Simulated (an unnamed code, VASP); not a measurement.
# The cost of calculations on LuBr

The system is a crystal of composition LuBr. A run at the r²SCAN level (4 atoms, 9×9×3 k mesh) needed 8.1 min in VASP, with 1 MPI rank on an AMD EPYC 7R43 (Zen 3).

Cell: 4 atoms, space group P6_3mc, edges of 3.607, 3.607 and 9.872 Å, angles of 90°, 90° and 120°, 27.81 Å³ per atom. Single points with forces, stress and fields on a grid, computed with VASP 6.6.1. Settings: plane waves to 520 eV with PAW (Br, Lu); a 9×9×3 k mesh; no spin polarisation.

| Method | Gap (eV) | Pressure (GPa) | Largest force (eV/Å) | Wall time | Hardware |
| --- | --- | --- | --- | --- | --- |
| PBE | none | 0.2 | 0.001 | 2.0 min | 1 MPI rank, Intel Xeon |
| r²SCAN | none | −0.5 | 0.027 | 8.1 min | 1 MPI rank, AMD EPYC 7R43 (Zen 3) |

No ratio is drawn from the two times, since the runs differ in hardware and settings. The time of r²SCAN includes a first step with PBE, which took 1.7 min.

The starting cell is the same as above. Relaxation of cell and atoms, computed with the unnamed code. Further output: fields on a grid. Settings: plane waves to 500 eV with PAW; a 9×9×3 k mesh; no spin polarisation. r²SCAN result: relaxed volume 27.41 Å³/atom, no gap.

Each step of the r²SCAN (VASP) run was launched with `mpirun -np 1 vasp_std > vasp.out`.

Each time is the wall time of a single run on a host shared with other jobs, which makes it rough. The unnamed code was a development build of December 2026. Results belong to these settings; their convergence is not shown here.
